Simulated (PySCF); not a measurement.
# C3H5NOSi at 5 levels of theory: results, times and hardware

C3H5NOSi has 11 atoms, and is taken here as neutral and with spin multiplicity 1. An NMR calculation at the B3LYP/pcSseg-2 level (293 basis functions) took 43 s in PySCF, on 1 thread of an Arm Neoverse V1. Every run below took under five minutes.

Neighbour distances include: Si–N 1.81 Å, Si–C 1.90 to 2.20 Å, C–O 1.20 Å, C–N 1.29 Å. NMR calculations, computed with PySCF 2.14.0 (with in-house routines). Settings: pcSseg-2 (293 functions); density fitting. Hardware for each run: 1 thread of an Arm Neoverse V1.
- KT2: 61 s; mean C shielding 49.2 ppm, mean H shielding 26.04 ppm, HOMO–LUMO gap 2.70 eV
- PBE: 57 s; mean C shielding 38.0 ppm, mean H shielding 25.96 ppm, HOMO–LUMO gap 2.45 eV
- B3LYP: 43 s; mean C shielding 37.0 ppm, mean H shielding 26.35 ppm, HOMO–LUMO gap 4.56 eV
- CAM-B3LYP: 60 s; mean C shielding 38.3 ppm, mean H shielding 26.35 ppm, HOMO–LUMO gap 7.65 eV
- PBE0: 54 s; mean C shielding 42.1 ppm, mean H shielding 26.17 ppm, HOMO–LUMO gap 5.00 eV

With matching settings and hardware, PBE0 took about as long as PBE. No ratio to PBE is drawn for B3LYP or CAM-B3LYP, because of possibly different loads on the hosts.

Each time is the wall time of a single run on a shared host, where other jobs can slow it. Results belong to these settings; their convergence is not shown here.
